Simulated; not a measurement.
# The cost of calculations on CuGeNH2O

CuGeNH2O has 6 atoms, and is taken here as neutral and with spin multiplicity 3, which need not be its ground state. A run at the PBE0/def2-TZVPD level (197 basis functions) finished in 33 s, on 2 threads of an Arm Neoverse V2. Every run below took under a minute.

Neighbour distances include: Cu–Ge 2.38 Å, Ge–O 1.71 Å, Cu–O 1.88 Å, Cu–N 1.78 Å. Single point, run with an electronic-structure code. Settings: def2-TZVPD (197 functions); unrestricted. PBE0 took 33 s on 2 threads of an Arm Neoverse V2. Result: energy −3848.07304 hartree.

Another geometry was used too. Neighbour distances include: Cu–Ge 2.40 Å, Ge–O 1.63 Å, Cu–O 1.74 Å, Cu–N 1.75 Å. Single point, computed with an electronic-structure code. Settings: def2-SVP (101 functions); unrestricted; no search from other starts. r²SCAN-D4 took 4.8 s on 2 threads of an Arm Neoverse V2. Result: energy −3847.97005 hartree.

The PBE0/def2-TZVPD run was launched with `dft run input.yaml --threads 2 --pin off --max-ram 4350MiB --events-out events.jsonl --progress --plain --runs-dir runs`.

Times are wall-clock times, each measured once on a host shared with other jobs, which makes it rough. The times of the program are those of a development build of December 2026. Unless noted, its times include a search for a lower state from other starts. The results hold for the settings shown, and need not be converged.
